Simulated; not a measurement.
# What PBE and CCSDT(Q) cost for TiH2

TiH2 has 3 atoms, and is taken here as neutral and with spin multiplicity 1. A run at the CCSDT(Q)/def2-TZVPP level (92 basis functions) took 99 s, on 1 thread of an Arm Neoverse V1.

Neighbour distances: Ti–H 1.85 Å. The geometry need not be a minimum. Single points, computed with an electronic-structure code.

| Method | Basis | Energy (hartree) | Correlation energy (hartree) | Wall time | Hardware | Notes |
| --- | --- | --- | --- | --- | --- | --- |
| PBE | def2-TZVPP (92 functions) | −850.27678 | – | 46 s | 1 thread, Arm Neoverse V1 | unrestricted |
| B97M-V | def2-TZVPP (92 functions) | −850.30636 | – | 3.0 min | 1 thread, Arm Neoverse V1 | unrestricted |
| r²SCAN | def2-TZVPP (92 functions) | −850.47507 | – | 2.4 min | 1 thread, Arm Neoverse V1 | unrestricted |
| HF | def2-TZVPP (92 functions) | −849.50686 | – | 8.5 s | 1 thread, Arm Neoverse V1 | unrestricted |
| B3LYP | def2-TZVPP (92 functions) | −850.54447 | – | 57 s | 1 thread, Arm Neoverse V1 | unrestricted |
| PBE0 | def2-TZVPP (92 functions) | −850.31295 | – | 25 s | 1 thread, Arm Neoverse V1 | unrestricted |
| ωB97M-V | def2-TZVPP (92 functions) | −850.45533 | – | 4.3 min | 1 thread, Arm Neoverse V1 | unrestricted |
| B2PLYP | def2-TZVPP (92 functions) | −850.26743 | – | 41 s | 1 thread, Arm Neoverse V1 | 9 frozen orbitals; unrestricted |
| MP2 | 6-31G (33 functions) | −849.46763 | −0.03704 | 3.0 s | 1 thread, Arm Neoverse V1 | 9 frozen orbitals; unrestricted |
| RPA@PBE | def2-TZVPP (92 functions) | −849.70000 | −0.22592 | 53 s | 1 thread, Arm Neoverse V1 | 9 frozen orbitals; unrestricted |
| MRCISD+Q(2,2) | def2-TZVP (57 functions) | −849.57563 | – | 10 s | 1 thread, AMD EPYC 7R13 (Zen 3) | frozen core |
| CCSD(T) | def2-TZVPP (92 functions) | −849.59048 | −0.12260 | 15 s | 1 thread, Arm Neoverse V1 | 9 frozen orbitals |
| CCSD(T) | def2-QZVPP (153 functions) | −849.61129 | −0.12683 | 5.5 s | 1 × NVIDIA H100 + 2 threads, AMD EPYC 7R13 (Zen 3) | 9 frozen orbitals |
| CCSDT(Q) | def2-TZVPP (92 functions) | −849.59483 | −0.12695 | 99 s | 1 thread, Arm Neoverse V1 | 9 frozen orbitals |
| CCSDTQ | def2-TZVP (57 functions) | −849.57790 | −0.11311 | 14 s | 1 × NVIDIA H100 + 2 threads, AMD EPYC 7R13 (Zen 3) | 9 frozen orbitals |
| full CI | def2-TZVP (57 functions) | −849.57795 | – | 27 s | 1 × NVIDIA H100 + 2 threads, AMD EPYC 7R13 (Zen 3) | 9 frozen orbitals |

With matching settings and hardware, CCSDT(Q)/def2-TZVPP took about 6.8 times as long as CCSD(T)/def2-TZVPP. No ratio to CCSD(T)/def2-TZVPP is drawn for CCSDTQ/def2-TZVP or full CI/def2-TZVP, since the runs differ in hardware and settings. ⟨S²⟩ of the unrestricted determinant reaches 1.00, against 0.00 for a pure spin state. CCSDT(Q)/def2-TZVPP lies 4.35 millihartree below CCSD(T)/def2-TZVPP.

The CCSDT(Q)/def2-TZVPP run was launched with `dft run in.yaml --threads 1 --pin off --events-out ev --progress --plain --max-ram 2393MiB`.

Times are wall-clock times, each measured once on a shared host, where other jobs can slow it. Other jobs may have used the GPU too. The times of the program are those of a development build of December 2026. Unless noted, its times include a search for a lower state from other starts. The results hold for the settings shown, and need not be converged.
